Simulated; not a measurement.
# CH6BNOSi at 11 levels of theory: results, times and hardware

CH6BNOSi (SMILES BN=C(O)[SiH3]) has 11 atoms, and is taken here as neutral and with spin multiplicity 1. A run at the CCSD(T)/def2-TZVPP level (250 basis functions) took 1.9 min, on 4 threads of an Arm Neoverse V2. Every run below took under five minutes.

Neighbour distances include: Si–C 1.90 Å, C–O 1.36 Å, C–N 1.24 Å, B–N 1.36 Å. Single points, computed with an electronic-structure code. Each one ran with 4 threads of an Arm Neoverse V2.

| Method | Basis | Energy (hartree) | Correlation energy (hartree) | HOMO–LUMO gap (eV) | Dipole (D) | Wall time | Notes |
| --- | --- | --- | --- | --- | --- | --- | --- |
| LDA | def2-TZVPP (250 functions) | −483.31131 | – | 4.80 | – | 1.0 s |  |
| BLYP-D4 | def2-TZVPP (250 functions) | −486.08292 | – | 4.93 | – | 1.8 s |  |
| B97M-V | def2-TZVPP (250 functions) | −486.02650 | – | 5.37 | – | 8.5 s |  |
| r²SCAN-D4 | def2-TZVPP (250 functions) | −485.98904 | – | 5.32 | 1.23 | 4.2 s | also forces |
| BHLYP-D4 | def2-TZVPP (250 functions) | −486.02637 | – | 9.46 | – | 3.5 s |  |
| HSE06-D4 | def2-TZVPP (250 functions) | −485.75849 | – | 6.35 | – | 3.6 s |  |
| PBE0-D4 | def2-TZVPP (250 functions) | −485.77580 | – | 7.13 | – | 2.8 s |  |
| PBE-QIDH | def2-TZVPP (250 functions) | −485.65117 | – | – | – | 4.3 s | 9 frozen orbitals |
| MP2 | def2-QZVPP (478 functions) | −485.28296 | −0.88151 | – | – | 26 s | 9 frozen orbitals |
| RPA@PBE | def2-TZVPP (250 functions) | −485.68977 | −1.37225 | – | – | 4.2 s | 9 frozen orbitals |
| CCSD(T) | def2-TZVPP (250 functions) | −485.28204 | −0.89858 | – | – | 1.9 min | 9 frozen orbitals |

With matching settings and hardware, PBE-QIDH/def2-TZVPP took about 4.3 times as long as LDA/def2-TZVPP, RPA@PBE/def2-TZVPP about 4.2 times and CCSD(T)/def2-TZVPP about 120 times. No ratio to LDA/def2-TZVPP is drawn for r²SCAN-D4/def2-TZVPP or MP2/def2-QZVPP, since the runs differ in settings.

Each time is the wall time of a single run on a shared host, where other jobs can slow it. The times of the program are those of a development build of December 2026. Unless noted, its times include a search for a lower state from other starts. Results belong to these settings; their convergence is not shown here.
